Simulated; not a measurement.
# What PBE and CCSDT(Q) cost for Al2Si

Al2Si has 3 atoms, and is taken here with a charge of +1 and with spin multiplicity 4, which need not be its ground state. A run at the CCSDT(Q)/cc-pVTZ level (102 basis functions) took 11 s, on one NVIDIA H100 GPU and 2 threads of an AMD EPYC 7R13 (Zen 3). Every run below took under a minute.

Neighbour distances: Al–Si 2.53 Å. Single points, computed with an electronic-structure code. Settings: cc-pVTZ (102 functions); unrestricted.

| Method | Energy (hartree) | Correlation energy (hartree) | Wall time | Hardware | Notes |
| --- | --- | --- | --- | --- | --- |
| PBE | −773.62334 | – | 1.5 s | 1 × NVIDIA H100 + 2 threads, AMD EPYC 7R13 (Zen 3) |  |
| r²SCAN | −773.94758 | – | 2.3 s | 1 × NVIDIA H100 + 2 threads, AMD EPYC 7R13 (Zen 3) | also forces |
| HF | −772.50469 | – | 4.7 s | 1 thread, AMD EPYC 7R13 (Zen 3) |  |
| B3LYP | −774.09360 | – | 2.2 s | 1 × NVIDIA H100 + 2 threads, AMD EPYC 7R13 (Zen 3) |  |
| ωB97M-V | −773.98990 | – | 3.6 s | 1 × NVIDIA H100 + 2 threads, AMD EPYC 7R13 (Zen 3) | also forces |
| ωB97X-V | −773.87985 | – | 2.3 s | 1 × NVIDIA H100 + 2 threads, AMD EPYC 7R13 (Zen 3) |  |
| B2PLYP | −773.68349 | – | 1.9 s | 1 × NVIDIA H100 + 2 threads, AMD EPYC 7R13 (Zen 3) | 15 frozen orbitals |
| RPA@PBE | −772.83562 | −0.35982 | 4.4 s | 1 × NVIDIA H100 + 2 threads, AMD EPYC 7R13 (Zen 3) | 15 frozen orbitals |
| CCSD(T) | −772.71303 | −0.20833 | 6.5 s | 1 × NVIDIA H100 + 2 threads, AMD EPYC 7R13 (Zen 3) | 15 frozen orbitals; also forces |
| CCSDT(Q) | −772.71627 | −0.21156 | 11 s | 1 × NVIDIA H100 + 2 threads, AMD EPYC 7R13 (Zen 3) | 15 frozen orbitals |

No ratio to PBE is drawn for the higher levels, because of different settings or searches for a lower state. CCSDT(Q) lies 3.24 millihartree below CCSD(T).

The CCSDT(Q) run was launched with `dft run in.yaml --threads 2 --pin off --events-out ev --progress --plain --max-ram 16896MiB --backend cuda --devices 0, --max-vram 18GiB`.

Each time is the wall time of a single run on a host shared with other jobs, which makes it rough. Other jobs may have used the GPU too. The program was a development build of December 2026, and later builds may differ in speed. Unless noted, its times include a search for a lower state from other starts. The results hold for the settings shown, and need not be converged.
